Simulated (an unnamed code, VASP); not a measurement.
# MnFe2Si: PBE and r²SCAN

The system is a crystal of composition MnFe2Si. A relaxation of cell and atoms at the r²SCAN level (4 atoms, 14×14×14 k mesh) needed 4.0 min in the unnamed code, on 1 thread of an Arm Neoverse V1.

Starting cell: 4 atoms, space group Fm-3m, edges of 3.948 Å, angles of 60°, 10.88 Å³ per atom. Relaxation of cell and atoms, computed with the unnamed code. Further output: populations. Settings: plane waves to 500 eV with PAW; a 14×14×14 k mesh; spin-polarised. r²SCAN took 4.0 min on 1 thread of an Arm Neoverse V1. Result: relaxed volume 10.67 Å³/atom, no gap, net moment 3.00 μB.

Another cell: 4 atoms, space group Fm-3m, edges of 3.953 Å, angles of 60°, 10.92 Å³ per atom. Single point with populations and field gradients, run with VASP 6.6.1. Settings: plane waves to 520 eV with PAW (Fe, Mn_pv, Si); a 13×13×13 k mesh; spin-polarised; PBE. Result: no gap, pressure −0.7 GPa, net moment 3.01 μB.

The r²SCAN run was launched with `dft run input.yaml --threads 1 --pin off --max-ram 2560MiB --backend cpu --events-out ev --progress --plain --runs-dir out`.

Times are wall-clock times, each measured once on a host shared with other jobs, which makes it rough. The times of the unnamed code are those of a development build of December 2026. With spin, its times can include a search for a lower state. Some runs may not have reached the lowest state. Results belong to these settings; their convergence is not shown here.
